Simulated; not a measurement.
# The cost of calculations on Si2SbH2

Si2SbH2 (SMILES [Si]#[SbH][SiH]) has 5 atoms, and is taken here as neutral and with spin multiplicity 2. A run at the r²SCAN-D4/def2-SVP level (72 basis functions) finished in 14 s, on 1 thread of an AMD EPYC (Zen 3). Every run below took under a minute.

Neighbour distances: Si–Sb 2.51 to 2.55 Å, Sb–H 1.73 Å, Si–H 1.51 Å. Single points, computed with an electronic-structure code. Settings: unrestricted. Hardware for each run: 1 thread of an AMD EPYC (Zen 3).
- r²SCAN-D4 (def2-SVP, 72 functions; no search from other starts; core potential): 14 s; energy −820.16196 hartree
- HF (STO-3G, 47 functions): 18 s; energy −6823.60619 hartree

No ratio is drawn from the two times, since the runs differ in settings.

The r²SCAN-D4/def2-SVP run was launched with `dft run input.yaml --threads 1 --pin off --max-ram 2610MiB --events-out events.jsonl --progress --plain --runs-dir runs`.

Each time is the wall time of a single run on a host shared with other jobs, which makes it rough. The program was a development build of December 2026, and later builds may differ in speed. Unless noted, its times include a search for a lower state from other starts. Results belong to these settings; their convergence is not shown here.
